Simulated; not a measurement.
# Timings for InSi11HO24: PBE, HSE06 and more

The system is a supercell of composition InSi11HO24 with a charge of −1 per cell. A run at the HSE06 level (37 atoms, 1×1×1 shifted k mesh) needed 21 s, on 8 threads of an AMD EPYC 9R45 (Zen 5), building on an earlier run. Every run below took under a minute.

Cell: 37 atoms, edges of 7.454, 7.454 and 10.042 Å, angles of 70.3°, 70.3° and 71.4°, 13.00 Å³ per atom. Single points with forces, computed with an electronic-structure code. Settings: a 1×1×1 shifted k mesh; spin-polarised; total moment held. Each run used 8 threads of an AMD EPYC 9R45 (Zen 5).

| Method | Basis | Gap (eV) | Largest force (eV/Å) | Net moment (μB) | Wall time | Notes |
| --- | --- | --- | --- | --- | --- | --- |
| PBE | PAW (an earlier set), 550 eV | 0.67 | 0.030 | 1.00 | 2.8 s |  |
| r²SCAN | PAW (an earlier set), 500 eV | 1.15 | 0.474 | 1.00 | 4.3 s |  |
| HSE06 | PAW (an earlier set), 420 eV | 1.79 | 0.668 | 1.00 | 21 s | started from an earlier run; also populations, field gradients and analysis of states |

No ratio to PBE is drawn for r²SCAN or HSE06, since the runs differ in settings.

The HSE06 run was launched with `dft run input.yaml --threads 8 --pin off --max-ram 18841MiB --backend cpu --events-out ev --progress --plain --runs-dir out`.

Each time is the wall time of a single run on a shared host, where other jobs can slow it. The times of the program are those of a development build of December 2026. With spin, its times can include a search for a lower state. Gaps lie between the cell's highest filled and lowest empty level on the k mesh. The 1×1×1 mesh is coarse, and a denser one would cost more. The results hold for the settings shown, and need not be converged.
